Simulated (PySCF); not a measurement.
# The cost of calculations on CH3Cl2NO

CH3Cl2NO (SMILES ClCl.NC=O) has 8 atoms, and is taken here as neutral and with spin multiplicity 1. An NMR calculation at the PBE0/pcSseg-2 level (236 basis functions) finished in 31 s in PySCF, on 1 thread of an Arm Neoverse V1. Every run below took under a minute.

Neighbour distances include: Cl–Cl 2.08 Å, C–O 1.22 Å, C–N 1.34 Å, N–H 1.01 Å. No bond of normal length joins Cl2 and CH3NO, which come within 2.44 Å. TDDFT calculation with polarisability, computed with PySCF 2.14.0 (with in-house routines). Settings: def2-SVPD (141 functions); density fitting. CAM-B3LYP (6 singlets and 2 triplets) took 14 s on 1 thread of an Arm Neoverse V1. Result: lowest singlet excitation 3.57 eV, HOMO–LUMO gap 7.89 eV.

The geometry is the same as above. NMR calculation with field gradients, computed with PySCF 2.14.0 (with in-house routines). Settings: pcSseg-2 (236 functions); density fitting. PBE0 took 31 s on 1 thread of an Arm Neoverse V1. Result: mean C shielding 14.7 ppm, mean H shielding 24.88 ppm, HOMO–LUMO gap 5.52 eV.

Times are wall-clock times, each measured once on a shared host, where other jobs can slow it. The results hold for the settings shown, and need not be converged.
